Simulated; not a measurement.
# Timings for Sn16SbSe15: PBE, HSE06 and more

The system is a supercell of composition Sn16SbSe15 with a charge of +1 per cell. A run at the HSE06 level (32 atoms, 1×1×1 shifted k mesh) took 66 s, on one NVIDIA H100 GPU and 2 threads of an AMD EPYC 7R13 (Zen 3), building on an earlier run. Every run below took under five minutes.

Cell: 32 atoms, edges of 11.812, 8.416 and 9.117 Å, angles of 90°, 28.32 Å³ per atom. Single points with forces, computed with an electronic-structure code. Settings: a 1×1×1 shifted k mesh; spin-polarised; total moment held. Hardware for each run: one NVIDIA H100 GPU and 2 threads of an AMD EPYC 7R13 (Zen 3).

| Method | Basis | Gap (eV) | Largest force (eV/Å) | Net moment (μB) | Wall time | Notes |
| --- | --- | --- | --- | --- | --- | --- |
| PBE | PAW (an earlier set), 550 eV | 0.11 | 0.027 | 2.00 | 9.7 s |  |
| r²SCAN | PAW (an earlier set), 500 eV | 0.31 | 0.259 | 2.00 | 10 s |  |
| HSE06 | PAW (an earlier set), 420 eV | – | 0.237 | – | 66 s | started from an earlier run; also populations, field gradients and analysis of states |

No ratio to PBE is drawn for r²SCAN or HSE06, since the runs differ in settings. At one k point in this cell, the results of HSE06 may be off.

Times are wall-clock times, each measured once on a shared host, where other jobs can slow it. Other jobs may have used the GPU too. The times of the program are those of a development build of December 2026. With spin, its times can include a search for a lower state. Gaps lie between the cell's highest filled and lowest empty level on the k mesh. The 1×1×1 mesh is coarse, and a denser one would cost more. Results belong to these settings; their convergence is not shown here.
